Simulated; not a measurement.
# Timings for Sn10H14O: PBE, PBE0 and more

Sn10H14O has 25 atoms, and is taken here with a charge of +1 and with spin multiplicity 2. A run at the PBE0-D4/def2-TZVP level (615 basis functions) needed 10 s, on one NVIDIA H100 GPU and 2 threads of an AMD EPYC 7R13 (Zen 3). Every run below took under a minute.

Neighbour distances: Sn–Sn 2.82 to 2.85 Å, Sn–O 1.88 Å, Sn–H 1.74 Å. Single points, run with an electronic-structure code. Settings: def2-TZVP (615 functions); unrestricted; no search from other starts; density fitting; core potential. Each one ran with one NVIDIA H100 GPU and 2 threads of an AMD EPYC 7R13 (Zen 3).

| Method | Energy (hartree) | Wall time | Notes |
| --- | --- | --- | --- |
| PBE-D4 | −2226.49569 | 6.5 s | started from an earlier run |
| PBE0-D4 | −2226.58361 | 10 s |  |
| ωB97X-V | −2226.34047 | 15 s | started from an earlier run |

No ratio to PBE-D4 is drawn for PBE0-D4 or ωB97X-V, because of different settings or a start from an earlier run.

The PBE0-D4 run was launched with `dft run in.yaml --threads 2 --pin off --events-out ev --progress --plain --max-ram 32768MiB --backend cuda --devices 0, --max-vram 18GiB`.

Each time is the wall time of a single run on a host shared with other jobs, which makes it rough. Other jobs may have used the GPU too. The times of the program are those of a development build of December 2026. Results belong to these settings; their convergence is not shown here.
